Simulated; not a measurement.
# Ga31As31 at 2 levels of theory: results, times and hardware

The system is a supercell of composition Ga31As31. A run at the HSE06 level (62 atoms, 1×1×1 shifted k mesh) needed 76 s, on one NVIDIA GB200 GPU and 8 threads of an Arm Neoverse V2. Every run below took under five minutes.

Cell: 62 atoms, edges of 11.320 Å, angles of 90°, 23.40 Å³ per atom. Single point with forces, populations and analysis of states, computed with an electronic-structure code. Settings: plane waves to 420 eV with PAW; a 1×1×1 shifted k mesh; spin-polarised; symmetry off. HSE06 took 76 s on one NVIDIA GB200 GPU and 8 threads of an Arm Neoverse V2. Result: largest force 0.145 eV/Å.

At one k point in this cell, the results of HSE06 may be off.

Starting cell: 62 atoms, edges of 11.320 Å, angles of 90°, 23.40 Å³ per atom. Its atoms' positions may differ from those above. Relaxation of the atoms, computed with an electronic-structure code. Further output: populations. Settings: plane waves to 420 eV with PAW; a 1×1×1 shifted k mesh; no spin polarisation; symmetry off. PBEsol took 10 s on one NVIDIA GB200 GPU and 8 threads of an Arm Neoverse V2. Result: no gap.

The HSE06 run was launched with `dft run in.yaml --threads 8 --pin off --max-ram 118750MiB --runs-dir r --events-out ev --progress --plain --backend cuda --devices 0, --max-vram 170GiB`.

Each time is the wall time of a single run on a host shared with other jobs, which makes it rough. Other jobs may have used the GPU too. The program was a development build of December 2026, and later builds may differ in speed. With spin, its times can include a search for a lower state. The 1×1×1 mesh is coarse, and a denser one would cost more. Results belong to these settings; their convergence is not shown here.
